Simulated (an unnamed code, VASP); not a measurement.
# BaBi2O4 at 2 levels of theory: results, times and hardware

The system is a crystal of composition BaBi2O4. A relaxation of cell and atoms at the r²SCAN+rVV10 level (7 atoms, 6×6×6 k mesh) took 2.4 min in the unnamed code, on 4 threads of an Arm Neoverse V1.

Starting cell: 7 atoms, space group C2/m, edges of 7.206, 7.206 and 4.937 Å, angles of 105.5°, 105.5° and 29.7°, 17.42 Å³ per atom. Relaxation of cell and atoms, computed with the unnamed code. Further output: fields on a grid. Settings: plane waves to 500 eV with PAW; a 6×6×6 k mesh; no spin polarisation. r²SCAN+rVV10 took 2.4 min on 4 threads of an Arm Neoverse V1. Result: relaxed volume 17.60 Å³/atom, gap 1.96 eV.

The cell is the same as at the start above. Single point with forces, stress and fields on a grid, computed with VASP 6.6.1. Settings: plane waves to 600 eV with PAW (Ba_sv, Bi_d, O); a 6×6×4 k mesh; no spin polarisation; PBEsol with 1 MPI rank on an AMD EPYC (Zen 5). Result: gap 1.50 eV, pressure 0.7 GPa, largest force 0.086 eV/Å.

The r²SCAN+rVV10 run was launched with `dft run input.yaml --threads 4 --pin off --max-ram 4608MiB --backend cpu --events-out ev --progress --plain --runs-dir out`.

Times are wall-clock times, each measured once on a host shared with other jobs, which makes it rough. The unnamed code was a development build of December 2026, and later builds may differ in speed. Gaps are read on the k mesh, which can miss the band edges. The results hold for the settings shown, and need not be converged.
